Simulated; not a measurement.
# C3H8OSi: results and run times by method

C3H8OSi (SMILES CC(C)O[SiH]) has 13 atoms, and is taken here as neutral and with spin multiplicity 1. A run at the CCSD(T)/def2-TZVPP level (278 basis functions) finished in 3.4 min, on 4 threads of an Arm Neoverse V1. Every run below took under five minutes.

Neighbour distances include: Si–O 1.65 Å, C–O 1.43 Å, C–C 1.51 Å, Si–H 1.53 Å. Single points, run with an electronic-structure code. Each run used 4 threads of an Arm Neoverse V1.

| Method | Basis | Energy (hartree) | Correlation energy (hartree) | HOMO–LUMO gap (eV) | Dipole (D) | Wall time | Notes |
| --- | --- | --- | --- | --- | --- | --- | --- |
| LDA | def2-TZVPP (278 functions) | −481.09565 | – | 2.36 | – | 1.6 s |  |
| revPBE-D4 | def2-TZVPP (278 functions) | −483.83045 | – | 2.50 | – | 2.4 s |  |
| B97M-V | def2-TZVPP (278 functions) | −483.83218 | – | 2.89 | – | 11 s |  |
| r²SCAN-D4 | def2-TZVPP (278 functions) | −483.78291 | – | 2.79 | 1.65 | 5.5 s | also forces |
| HSE06-D4 | def2-TZVPP (278 functions) | −483.56076 | – | 3.63 | – | 3.5 s |  |
| LC-ωPBE | def2-TZVPP (278 functions) | −483.70847 | – | 9.21 | – | 3.0 s |  |
| PBE0-D4 | def2-TZVPP (278 functions) | −483.57886 | – | 4.41 | – | 3.3 s |  |
| B2PLYP | def2-TZVPP (278 functions) | −483.64126 | – | – | – | 7.5 s | 9 frozen orbitals |
| MP2 | def2-QZVPP (538 functions) | −483.07822 | −0.92594 | – | – | 34 s | 9 frozen orbitals |
| RPA@PBE | def2-TZVPP (278 functions) | −483.53183 | −1.45649 | – | – | 7.0 s | 9 frozen orbitals |
| CCSD(T) | def2-TZVPP (278 functions) | −483.08812 | −0.95412 | – | – | 3.4 min | 9 frozen orbitals |

On like hardware and at like settings, B2PLYP/def2-TZVPP took about 4.8 times as long as LDA/def2-TZVPP, RPA@PBE/def2-TZVPP about 4.5 times and CCSD(T)/def2-TZVPP about 130 times. No ratio to LDA/def2-TZVPP is drawn for r²SCAN-D4/def2-TZVPP or MP2/def2-QZVPP, since the runs differ in settings.

The CCSD(T)/def2-TZVPP run was launched with `dft run in.yaml --threads 4 --pin off --events-out ev --progress --plain --max-ram 10444MiB`.

Times are wall-clock times, each measured once on a shared host, where other jobs can slow it. The program was a development build of December 2026, and later builds may differ in speed. Unless noted, its times include a search for a lower state from other starts. Results belong to these settings; their convergence is not shown here.
